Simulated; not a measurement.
# The cost of calculations on TiN2H8F6

The system is a periodic cell of composition TiN2H8F6. A run at the r²SCAN level (17 atoms, 5×5×5 k mesh) needed 22 s, on 1 thread of an Intel Xeon 6975P-C (Granite Rapids). Every run below took under a minute.

Cell: 17 atoms, edges of 5.735, 5.735 and 4.760 Å, angles of 90.4°, 90.4° and 60.1°, 7.98 Å³ per atom. Single points with forces, stress, populations and field gradients, run with an electronic-structure code. Settings: a 5×5×5 k mesh; no spin polarisation. Hardware for each run: 1 thread of an Intel Xeon 6975P-C (Granite Rapids).
- PBE (plane waves to 420 eV with PAW): 11 s; gap 4.97 eV, pressure 4.8 GPa, largest force 0.252 eV/Å
- r²SCAN (plane waves to 500 eV with PAW): 22 s; gap 5.45 eV, pressure 0.3 GPa, largest force 0.117 eV/Å

No cost ratio is given, since the runs differ in settings.

The r²SCAN run was launched with `dft run input.yaml --threads 1 --pin off --max-ram 2560MiB --backend cpu --events-out ev --progress --plain --runs-dir out`.

Times are wall-clock times, each measured once on a host shared with other jobs, which makes it rough. The times of the program are those of a development build of December 2026. Gaps are read on the k mesh, which can miss the band edges. Results belong to these settings; their convergence is not shown here.
